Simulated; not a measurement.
# The cost of calculations on Ti36N36H2S

The system is a slab of composition Ti36N36H2S. A run at the r²SCAN level (75 atoms, 4×4×1 k mesh) needed 8.4 s, on one NVIDIA H100 GPU and 4 threads of an AMD EPYC 7R13 (Zen 3). Every run below took under five minutes.

Cell: 75 atoms, edges of 8.994, 8.994 and 21.860 Å, angles of 90°. Single points with forces, computed with an electronic-structure code. Settings: a 4×4×1 k mesh; no spin polarisation.
- PBE (plane waves to 420 eV with PAW): 2.1 min on 8 threads of an Intel Xeon Platinum 8259CL (Cascade Lake); no gap, largest force 2.033 eV/Å
- RPBE (plane waves to 420 eV with PAW): 1.8 min on 8 threads of an Intel Xeon Platinum 8259CL (Cascade Lake); no gap, largest force 1.891 eV/Å
- r²SCAN (plane waves to 500 eV with PAW): 8.4 s on one NVIDIA H100 GPU and 4 threads of an AMD EPYC 7R13 (Zen 3); no gap, largest force 2.138 eV/Å

No ratio to PBE is drawn for r²SCAN, since the runs differ in hardware and settings. The forces show that the atoms are well away from equilibrium.

Each time is the wall time of a single run on a shared host, where other jobs can slow it. Other jobs may have used the GPU too. The times of the program are those of a development build of December 2026. The results hold for the settings shown, and need not be converged.
